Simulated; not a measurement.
# How long does r²SCAN take for GeH4SO?

GeH4SO (SMILES S.[H][O+]=[Ge-][H]) has 7 atoms, and is taken here as neutral and with spin multiplicity 1. A run at the r²SCAN-D4/def2-SVP level (84 basis functions) needed 1.2 s, on 2 threads of an Intel Xeon Platinum 8259CL (Cascade Lake). Every run below took under ten seconds.

Neighbour distances: Ge–O 1.79 Å, Ge–H 1.69 Å, S–H 1.32 Å, O–H 0.95 Å. No bond of normal length joins GeH2O and H2S, which come within 2.54 Å. Single points, computed with an electronic-structure code. Each one ran with 2 threads of an Intel Xeon Platinum 8259CL (Cascade Lake).

| Method | Basis | Energy (hartree) | Wall time | Notes |
| --- | --- | --- | --- | --- |
| r²SCAN-D4 | def2-SVP (84 functions) | −2552.29810 | 1.2 s | no search from other starts |
| HF | STO-3G (36 functions) | −2521.02005 | 0.20 s |  |

No ratio is drawn from the two times, since the runs differ in settings.

The r²SCAN-D4/def2-SVP run was launched with `dft run input.yaml --threads 2 --pin off --max-ram 4350MiB --events-out events.jsonl --progress --plain --runs-dir runs`.

Each time is the wall time of a single run on a host shared with other jobs, which makes it rough. The program was a development build of December 2026, and later builds may differ in speed. Unless noted, its times include a search for a lower state from other starts. Results belong to these settings; their convergence is not shown here.
